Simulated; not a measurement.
# W25Se47: results and run times by method

The system is a supercell of composition W25Se47. A run at the HSE06 level (72 atoms, 1×1×1 shifted k mesh) needed 59 s, on one NVIDIA H100 GPU and 4 threads of an AMD EPYC 7R13 (Zen 3), building on an earlier run. Every run below took under five minutes.

Cell: 72 atoms, edges of 11.258, 11.258 and 12.826 Å, angles of 90°, 90° and 120°, 19.55 Å³ per atom. Single points with forces, computed with an electronic-structure code. Settings: no spin polarisation. Hardware for each run: one NVIDIA H100 GPU and 4 threads of an AMD EPYC 7R13 (Zen 3).

| Method | Basis | k mesh | Gap (eV) | Largest force (eV/Å) | Wall time | Notes |
| --- | --- | --- | --- | --- | --- | --- |
| PBE | PAW (an earlier set), 420 eV | 2×2×2 shifted | 0.33 | 0.127 | 22 s | started from an earlier run; also populations and analysis of states |
| r²SCAN | PAW (an earlier set), 500 eV | 2×2×2 shifted | 0.47 | 0.378 | 16 s |  |
| HSE06 | PAW (an earlier set), 420 eV | 1×1×1 shifted | 1.07 | 0.613 | 59 s | started from an earlier run; also populations and analysis of states |

No ratio to PBE is drawn for r²SCAN or HSE06, since the runs differ in settings.

Times are wall-clock times, each measured once on a shared host, where other jobs can slow it. Other jobs may have used the GPU too. The times of the program are those of a development build of December 2026. Gaps lie between the cell's highest filled and lowest empty level on the k mesh. The results hold for the settings shown, and need not be converged.
